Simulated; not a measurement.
# Cs2MnS2: results and run times by method

The system is a crystal of composition Cs2MnS2. A run at the r²SCAN level (5 atoms, 6×6×2 k mesh) finished in 2.2 min, on 1 thread of an Arm Neoverse V1. Every run below took under five minutes.

Starting cell: 5 atoms, space group P-6m2, edges of 5.147, 5.147 and 7.715 Å, angles of 90°, 90° and 120°, 35.40 Å³ per atom. Relaxation of cell and atoms, run with an electronic-structure code. Further output: populations. Settings: plane waves to 420 eV with PAW; a 3×3×2 k mesh; spin-polarised. PBE took 60 s on 1 thread of an Arm Neoverse V1. Result: relaxed volume 47.43 Å³/atom, gap 0.27 eV, net moment 4.97 μB.

Another cell: 5 atoms, space group P-6m2, edges of 5.831, 5.831 and 12.576 Å, angles of 90°, 90° and 120°, 74.05 Å³ per atom. Single point with forces, stress and populations, run with an electronic-structure code. Settings: plane waves to 500 eV with PAW; a 6×6×2 k mesh; spin-polarised. r²SCAN took 2.2 min on 1 thread of an Arm Neoverse V1. Result: gap 1.32 eV, pressure 0.0 GPa, largest force 0.039 eV/Å, net moment 5.00 μB.

The r²SCAN run was launched with `dft run input.yaml --threads 1 --pin off --max-ram 2560MiB --backend cpu --events-out ev --progress --plain --runs-dir out`.

Times are wall-clock times, each measured once on a shared host, where other jobs can slow it. The times of the program are those of a development build of December 2026. With spin, its times can include a search for a lower state. Gaps are read on the k mesh, which can miss the band edges. Some runs may not have reached the lowest state. The results hold for the settings shown, and need not be converged.
